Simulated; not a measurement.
# How long does r²SCAN take for Ga2Al?

The system is a crystal of composition Ga2Al. A run at the r²SCAN level (6 atoms, 12×12×4 k mesh) finished in 79 s, on 4 threads of an Arm Neoverse N1.

Cell: 6 atoms, space group P-6m2, edges of 2.983, 2.983 and 14.093 Å, angles of 90°, 90° and 120°, 18.10 Å³ per atom. Single points with forces and stress, computed with an electronic-structure code. Settings: no spin polarisation. Each run used 4 threads of an Arm Neoverse N1.
- PBE (plane waves to 420 eV with PAW; 6×6×2 mesh): 2.8 s; no gap, pressure 0.5 GPa, largest force 0.111 eV/Å
- PBEsol (plane waves to 420 eV with PAW; 12×12×4 mesh; also bands on a path, DOS, Bader charges and populations): 47 s; no gap, pressure −2.9 GPa, largest force 0.039 eV/Å
- r²SCAN (plane waves to 500 eV with PAW; 12×12×4 mesh; also bands on a path, DOS, Bader charges, populations and fields on a grid): 79 s; no gap, pressure −3.2 GPa, largest force 0.029 eV/Å

No ratio to PBE is drawn for r²SCAN, since the runs differ in settings.

The r²SCAN run was launched with `dft run input.yaml --threads 4 --pin off --max-ram 8192MiB --backend cpu --events-out ev --progress --plain --runs-dir out`.

Times are wall-clock times, each measured once on a shared host, where other jobs can slow it. The program was a development build of December 2026, and later builds may differ in speed. The results hold for the settings shown, and need not be converged.
